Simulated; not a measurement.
# How long does CCSD(T) take for CsBr2?

CsBr2 has 3 atoms, and is taken here with a charge of −1 and with spin multiplicity 1. A run at the CCSD(T)/def2-TZVPPD level (153 basis functions) finished in 12 s, on 4 threads of an Arm Neoverse V1, building on an earlier run. Every run below took under a minute.

Neighbour distances: Cs–Br 3.35 Å. Single points, run with an electronic-structure code. Settings: no search from other starts; core potential; started from an earlier run. Each one ran with 4 threads of an Arm Neoverse V1.

| Method | Basis | Energy (hartree) | Correlation energy (hartree) | HOMO–LUMO gap (eV) | Wall time | Notes |
| --- | --- | --- | --- | --- | --- | --- |
| PBE-D4 | def2-TZVPD (146 functions) | −5167.92219 | – | 3.19 | 1.8 s |  |
| r²SCAN-D4 | def2-TZVPD (146 functions) | −5168.67440 | – | 3.92 | 3.8 s | also forces |
| HF | def2-TZVPD (146 functions) | −5164.90966 | – | 8.16 | 1.1 s |  |
| HSE06-D4 | def2-TZVPD (146 functions) | −5168.10427 | – | 4.11 | 2.6 s |  |
| PBE0-D4 | def2-TZVPD (146 functions) | −5168.09723 | – | 4.74 | 2.5 s |  |
| r²SCAN0-D4 | def2-TZVPD (146 functions) | −5168.65747 | – | 5.17 | 3.9 s |  |
| B2PLYP | def2-TZVPD (146 functions) | −5167.84821 | – | – | 3.4 s | 18 frozen orbitals |
| MP2 | def2-TZVPD (146 functions) | −5165.58317 | −0.67343 | – | 1.1 s | 18 frozen orbitals |
| RPA@PBE | def2-TZVPD (146 functions) | −5165.87364 | −0.99506 | – | 2.9 s | 18 frozen orbitals |
| CCSD(T) | def2-TZVPPD (153 functions) | −5165.66616 | −0.75571 | – | 12 s | 18 frozen orbitals |

No ratio to PBE-D4/def2-TZVPD is drawn for the higher levels, because of different settings or a start from an earlier run.

The CCSD(T)/def2-TZVPPD run was launched with `dft run in.yaml --threads 4 --pin off --events-out ev --progress --plain --max-ram 3916MiB`.

Each time is the wall time of a single run on a shared host, where other jobs can slow it. The program was a development build of December 2026, and later builds may differ in speed. Results belong to these settings; their convergence is not shown here.
